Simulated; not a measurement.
# The cost of calculations on GaGeNH3F

GaGeNH3F has 7 atoms, and is taken here as neutral and with spin multiplicity 1. A run at the r²SCAN-D4/def2-SVP level (107 basis functions) needed 1.0 s, on 2 threads of an Intel Xeon 6975P-C (Granite Rapids). Every run below took under ten seconds.

Neighbour distances: Ga–F 1.99 Å, Ge–N 1.96 Å, Ge–H 1.65 Å, N–H 1.01 to 1.02 Å. No bond of normal length joins GaF and GeNH3, which come within 2.31 Å. Single points, run with an electronic-structure code. Each one ran with 2 threads of an Intel Xeon 6975P-C (Granite Rapids).

| Method | Basis | Energy (hartree) | HOMO–LUMO gap (eV) | Wall time | Notes |
| --- | --- | --- | --- | --- | --- |
| r²SCAN-D4 | def2-SVP (107 functions) | −4157.60176 | 3.56 | 1.0 s | no search from other starts |
| HF | STO-3G (49 functions) | −4106.09569 | – | 0.74 s |  |

No ratio is drawn from the two times, since the runs differ in settings.

The r²SCAN-D4/def2-SVP run was launched with `dft run input.yaml --threads 2 --pin off --max-ram 4350MiB --events-out events.jsonl --progress --plain --runs-dir runs`.

Times are wall-clock times, each measured once on a shared host, where other jobs can slow it. The program was a development build of December 2026, and later builds may differ in speed. Unless noted, its times include a search for a lower state from other starts. The results hold for the settings shown, and need not be converged.
